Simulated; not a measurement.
# What PBE and HSE06 cost for LiScS2

The system is a crystal of composition LiScS2. A run at the HSE06 level (4 atoms, 6×6×4 k mesh) took 44 s, on 4 threads of an Arm Neoverse V2.

Cell: 4 atoms, space group Cmmm, edges of 3.723, 3.723 and 5.030 Å, angles of 90°, 90° and 91.2°, 17.42 Å³ per atom. Single points with forces, stress and bands on a path, computed with an electronic-structure code. Settings: no spin polarisation. Hardware for each run: 4 threads of an Arm Neoverse V2.
- PBE (plane waves to 420 eV with PAW; 8×8×6 mesh): 1.7 s; gap 0.06 eV, pressure 0.5 GPa
- r²SCAN (plane waves to 500 eV with PAW; 8×8×6 mesh): 4.6 s; gap 0.33 eV, pressure 0.0 GPa
- HSE06 (plane waves to 420 eV with PAW; 6×6×4 mesh): 44 s; gap 0.89 eV, pressure −0.6 GPa

No ratio to PBE is drawn for r²SCAN or HSE06, since the runs differ in settings.

The HSE06 run was launched with `dft run input.yaml --threads 4 --pin off --max-ram 3686MiB --backend cpu --events-out ev --progress --plain --runs-dir out`.

Times are wall-clock times, each measured once on a shared host, where other jobs can slow it. The times of the program are those of a development build of December 2026. Gaps are read on the k mesh, which can miss the band edges. Results belong to these settings; their convergence is not shown here.
